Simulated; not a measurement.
# How long does CCSD(T) take for C6H10Cl2Si?

C6H10Cl2Si (SMILES C=CC[Si](Cl)(Cl)CC=C) has 19 atoms, and is taken here as neutral and with spin multiplicity 1. A run at the CCSD(T)/def2-TZVPP level (452 basis functions) finished in 46 s, on one NVIDIA H100 GPU and 5 threads of an AMD EPYC 7R13 (Zen 3).

Neighbour distances: Si–Cl 2.05 to 2.06 Å, Si–C 1.87 Å, C–C 1.33 to 1.49 Å, C–H 1.08 to 1.10 Å. Single points, computed with an electronic-structure code. Each one ran with one NVIDIA H100 GPU and 5 threads of an AMD EPYC 7R13 (Zen 3).

| Method | Basis | Energy (hartree) | Correlation energy (hartree) | HOMO–LUMO gap (eV) | Dipole (D) | Wall time | Notes |
| --- | --- | --- | --- | --- | --- | --- | --- |
| LDA | def2-TZVPP (452 functions) | −1438.42796 | – | 4.84 | – | 12 s |  |
| revPBE-D4 | def2-TZVPP (452 functions) | −1444.51820 | – | 4.96 | – | 13 s |  |
| B97M-V | def2-TZVPP (452 functions) | −1444.46891 | – | 5.43 | – | 13 s |  |
| r²SCAN-D4 | def2-TZVPP (452 functions) | −1444.54122 | – | 5.35 | 1.78 | 13 s | also forces |
| HSE06-D4 | def2-TZVPP (452 functions) | −1444.03193 | – | 6.22 | – | 14 s |  |
| PBE0-D4 | def2-TZVPP (452 functions) | −1444.06928 | – | 7.00 | – | 12 s |  |
| r²SCANh-D4 | def2-TZVPP (452 functions) | −1444.52858 | – | 6.12 | – | 11 s |  |
| B2PLYP | def2-TZVPP (452 functions) | −1444.16489 | – | – | – | 15 s | 21 frozen orbitals |
| MP2 | def2-QZVPP (852 functions) | −1442.82088 | −1.59842 | – | – | 12 s | 21 frozen orbitals |
| RPA@PBE | def2-TZVPP (452 functions) | −1443.54265 | −2.45892 | – | – | 14 s | 21 frozen orbitals |
| CCSD(T) | def2-TZVPP (452 functions) | −1442.82295 | −1.64490 | – | – | 46 s | 21 frozen orbitals |

No ratio to LDA/def2-TZVPP is drawn for the higher levels, because of different settings or a GPU on a shared host. A busy host probably lengthened several of these runs.

The CCSD(T)/def2-TZVPP run was launched with `dft run in.yaml --threads 5 --pin off --events-out ev --progress --plain --max-ram 66560MiB --backend cuda --devices 0, --max-vram 37GiB`.

Each time is the wall time of a single run on a host shared with other jobs, which makes it rough. Other jobs may have used the GPU too. The program was a development build of December 2026, and later builds may differ in speed. Unless noted, its times include a search for a lower state from other starts. The results hold for the settings shown, and need not be converged.
